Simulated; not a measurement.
# What HF and r²SCAN cost for CH3AlInN

CH3AlInN has 7 atoms, and is taken here as neutral and with spin multiplicity 1. A run at the r²SCAN-D4/def2-SVP level (87 basis functions) took 7.3 s, on 1 thread of an Intel Xeon at 2.5 GHz (Skylake/Cascade Lake). Every run below took under ten seconds.

Neighbour distances include: In–Al 3.05 Å, In–C 2.50 Å, Al–N 1.90 Å, C–N 1.17 Å. Single points, run with an electronic-structure code. Hardware for each run: 1 thread of an Intel Xeon at 2.5 GHz (Skylake/Cascade Lake).

| Method | Basis | Energy (hartree) | HOMO–LUMO gap (eV) | Wall time | Notes |
| --- | --- | --- | --- | --- | --- |
| r²SCAN-D4 | def2-SVP (87 functions) | −527.06481 | 4.22 | 7.3 s | no search from other starts; core potential |
| HF | STO-3G (49 functions) | −6014.72863 | – | 3.9 s |  |

No ratio is drawn from the two times, since the runs differ in settings. A busy host probably lengthened the runs of r²SCAN-D4/def2-SVP and HF/STO-3G.

The r²SCAN-D4/def2-SVP run was launched with `dft run input.yaml --threads 1 --pin off --max-ram 2610MiB --events-out events.jsonl --progress --plain --runs-dir runs`.

Each time is the wall time of a single run on a shared host, where other jobs can slow it. The times of the program are those of a development build of December 2026. Unless noted, its times include a search for a lower state from other starts. The results hold for the settings shown, and need not be converged.
